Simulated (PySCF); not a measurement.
# C4H6NS at 2 levels of theory: results, times and hardware

C4H6NS (SMILES CC([S-])CC#N) has 12 atoms, and is taken here with a charge of −1 and with spin multiplicity 1. An NMR calculation at the PBE0/pcSseg-1 level (139 basis functions) finished in 18 s in PySCF, on 1 thread of an Intel Xeon Platinum 8375C (Ice Lake).

Neighbour distances: C–S 1.80 Å, C–N 1.15 Å, C–C 1.43 to 1.56 Å, C–H 1.09 to 1.10 Å. NMR calculation, computed with PySCF 2.14.0 (with in-house routines). Settings: pcSseg-1 (139 functions); density fitting. PBE0 took 18 s on 1 thread of an Intel Xeon Platinum 8375C (Ice Lake). Result: mean C shielding 125.3 ppm, mean H shielding 29.71 ppm, HOMO–LUMO gap 4.83 eV.

The geometry is the same as above. Single point, run with PySCF 2.14.0 (with in-house routines). Settings: ma-def2-SVP (142 functions); density fitting. M06-2X took 24 s on 1 thread of an Intel Xeon Platinum 8375C (Ice Lake). Result: energy −608.63327 hartree, HOMO–LUMO gap 5.16 eV.

Times are wall-clock times, each measured once on a host shared with other jobs, which makes it rough. The results hold for the settings shown, and need not be converged.
